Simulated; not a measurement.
How long does r²SCAN take for K2PdC4N4S4?

The system is a periodic cell of composition K2PdC4N4S4. A run at the r²SCAN level (30 atoms, 7×3×3 k mesh) needed 6.2 min, on 1 thread of an Arm Neoverse V2.

Starting cell: 30 atoms, space group P2_1/c, edges of 4.280, 12.900 and 11.110 Å, angles of 90°, 98.2° and 90°, 20.24 Å³ per atom. Relaxation of the atoms, run with an electronic-structure code. Further output: populations and field gradients. Settings: plane waves to 420 eV with PAW; a 7×3×3 k mesh; no spin polarisation. PBE took 13 min on 1 thread of an Arm Neoverse V2. Result: gap 1.68 eV.

Cell: 30 atoms, space group P2_1/c, edges of 4.280, 12.900 and 11.110 Å, angles of 90°, 98.2° and 90°, 20.24 Å³ per atom. Single point with forces, stress, populations, fields on a grid and field gradients, run with an electronic-structure code. Settings: plane waves to 500 eV with PAW; a 7×3×3 k mesh; no spin polarisation. r²SCAN took 6.2 min on 1 thread of an Arm Neoverse V2. Result: gap 1.90 eV, pressure −0.9 GPa, largest force 0.886 eV/Å.

The forces show that the atoms are well away from equilibrium.

The r²SCAN run was launched with:
    dft run input.yaml --threads 1 --pin off --max-ram 3072MiB --backend cpu --events-out ev --progress --plain --runs-dir out

Times are wall-clock times, each measured once on a shared host, where other jobs can slow it. The times of the program are those of a development build of December 2026. Gaps are read on the k mesh, which can miss the band edges. The results hold for the settings shown, and need not be converged.
